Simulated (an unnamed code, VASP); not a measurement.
# InBiO2: results and run times by method

The system is a crystal of composition InBiO2. A run at the r²SCAN level (4 atoms, 12×12×6 k mesh) finished in 16 s in the unnamed code, on 1 thread of an Intel Xeon 6975P-C (Granite Rapids).

Starting cell: 4 atoms, space group C2/m, edges of 3.418, 3.418 and 7.267 Å, angles of 104.1°, 104.1° and 58.6°, 17.39 Å³ per atom. Relaxation of cell and atoms, computed with VASP 6.6.1. Settings: plane waves to 600 eV with PAW (Bi_d, In_d, O); a 12×12×6 k mesh; no spin polarisation; PBE. Result: relaxed volume 17.38 Å³/atom, no gap.

Another cell: 4 atoms, space group P3m1, edges of 3.371, 3.371 and 6.953 Å, angles of 90°, 90° and 120°, 17.11 Å³ per atom. Single point with forces and stress, computed with the unnamed code. Settings: plane waves to 500 eV with PAW; a 12×12×6 k mesh; no spin polarisation. r²SCAN took 16 s on 1 thread of an Intel Xeon 6975P-C (Granite Rapids). Result: no gap, pressure −4.1 GPa, largest force 0.346 eV/Å.

The r²SCAN run was launched with `dft run input.yaml --threads 1 --pin off --max-ram 2560MiB --backend cpu --events-out ev --progress --plain --runs-dir out`.

Times are wall-clock times, each measured once on a shared host, where other jobs can slow it. The unnamed code was a development build of December 2026, and later builds may differ in speed. Results belong to these settings; their convergence is not shown here.
